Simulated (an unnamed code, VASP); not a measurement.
# Timings for PbSnO2: PBE, G₀W₀@PBE and more

The system is a crystal of composition PbSnO2.

Cell: 4 atoms, space group P4mm, edges of 3.868, 3.868 and 4.898 Å, angles of 90°, 18.32 Å³ per atom. Single points, run with the unnamed code. Settings: no spin polarisation.

| Method | Basis | k mesh | Gap (eV) | Pressure (GPa) | Largest force (eV/Å) | Notes |
| --- | --- | --- | --- | --- | --- | --- |
| PBE | PAW, 420 eV | 6×6×6 | 0.56 | 4.9 | 0.475 | also forces, stress, bands on a path and fields on a grid |
| r²SCAN | PAW, 500 eV | 6×6×6 | 0.78 | 1.2 | 0.015 | also forces, stress, bands on a path and fields on a grid |
| HSE06 | PAW, 420 eV | 4×4×4 | 1.03 | 0.7 | 0.213 | also forces, stress and bands on a path |
| PBE0 | PAW, 420 eV | 4×4×4 | 1.67 | 0.6 | 0.224 | also forces, stress and bands on a path |
| G₀W₀@PBE | PAW, 420 eV | 4×4×4 | 0.87 | – | – | 218 empty bands; screening to 120 eV; contour deformation |

No ratio to PBE is drawn for the higher levels, since the runs differ in hardware or settings. The 0.87 eV of G₀W₀@PBE is a quasiparticle gap; its starting point has 0.56 eV.

The cell is the same as above. Single points, run with VASP 6.6.1. Settings: no spin polarisation.

| Method | Basis | k mesh | Gap (eV) | Pressure (GPa) | Largest force (eV/Å) | Wall time | Hardware | Notes |
| --- | --- | --- | --- | --- | --- | --- | --- | --- |
| PBE | PAW (O, Pb_d, Sn_d), 520 eV | 4×4×4 | 0.58 | 5.1 | 0.553 | 16 s | 1 MPI rank, Intel Xeon 6975P-C (Granite Rapids) | also forces, stress and fields on a grid |
| r²SCAN | PAW (O_h, Pb_d, Sn_d), 1480 eV | 6×6×6 | 0.78 | 1.7 | 0.099 | 18 min | 1 MPI rank, Intel Xeon | also forces, stress and fields on a grid |
| PBE0 | PAW (O, Pb_d, Sn_d), 520 eV | 4×4×4 | 1.72 | 0.8 | 0.141 | 87 min | 1 MPI rank, AMD EPYC (Zen 5) | also forces and stress |
| G₀W₀@PBE | PAW (O_GW, Pb_d_GW, Sn_d_GW), 500 eV | 4×4×4 | 0.85 | – | – | 30 min | 1 MPI rank, Intel Xeon | 239 bands; screening to 120 eV; PRECFOCK = Fast |

No ratio to PBE is drawn for r²SCAN, PBE0 or G₀W₀@PBE, since the runs differ in hardware and settings. The gap is 1.14 eV wider with PBE0 than with PBE. The 0.85 eV of G₀W₀@PBE is a quasiparticle gap; its starting point has 0.57 eV. The times of r²SCAN and PBE0 include a first step with PBE, which took 5.3 min and 20 s. Of the 30 min for G₀W₀@PBE, the GW step itself took 26 min.

Starting cell: 4 atoms, space group P4mm, edges of 3.917, 3.917 and 4.877 Å, angles of 90°, 18.71 Å³ per atom. Relaxation of cell and atoms, computed with VASP 6.6.1. Settings: plane waves to 660 eV with PAW (O, Pb_d, Sn_d); a 6×6×6 k mesh; no spin polarisation. r²SCAN+rVV10 took 59 min with 1 MPI rank on an AMD EPYC (Zen 5). Result: relaxed volume 18.34 Å³/atom, gap 0.73 eV.

The time of r²SCAN+rVV10 includes a first relaxation with PBE, which took 12 min.

Each step of the r²SCAN+rVV10 run was launched with `mpirun -np 1 vasp_std > vasp.out`.

Times are wall-clock times, each measured once on a shared host, where other jobs can slow it. The unnamed code was a development build of December 2026. Gaps are read on the k mesh, which can miss the band edges. The results hold for the settings shown, and need not be converged.
